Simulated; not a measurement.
# The cost of calculations on Nb6C5

The system is a crystal of composition Nb6C5. A relaxation of cell and atoms at the r²SCAN level (11 atoms, 8×8×8 k mesh) took 6.8 min, on 4 threads of an Arm Neoverse N1. Every run below took under ten minutes.

Starting cell: 11 atoms, space group C2/m, edges of 5.486, 5.486 and 5.483 Å, angles of 99.7°, 99.7° and 119.9°, 12.25 Å³ per atom. Relaxations of cell and atoms, computed with an electronic-structure code. Settings: an 8×8×8 k mesh; no spin polarisation.
- PBE (plane waves to 420 eV with PAW): 66 s on 4 threads of an Arm Neoverse V2; relaxed volume 12.26 Å³/atom, no gap
- r²SCAN (plane waves to 500 eV with PAW): 6.8 min on 4 threads of an Arm Neoverse N1; relaxed volume 12.22 Å³/atom, no gap

No ratio is drawn from the two times, since the runs differ in hardware and settings.

The r²SCAN run was launched with `dft run input.yaml --threads 4 --pin off --max-ram 8192MiB --backend cpu --events-out ev --progress --plain --runs-dir out`.

Times are wall-clock times, each measured once on a shared host, where other jobs can slow it. The times of the program are those of a development build of December 2026. The results hold for the settings shown, and need not be converged.
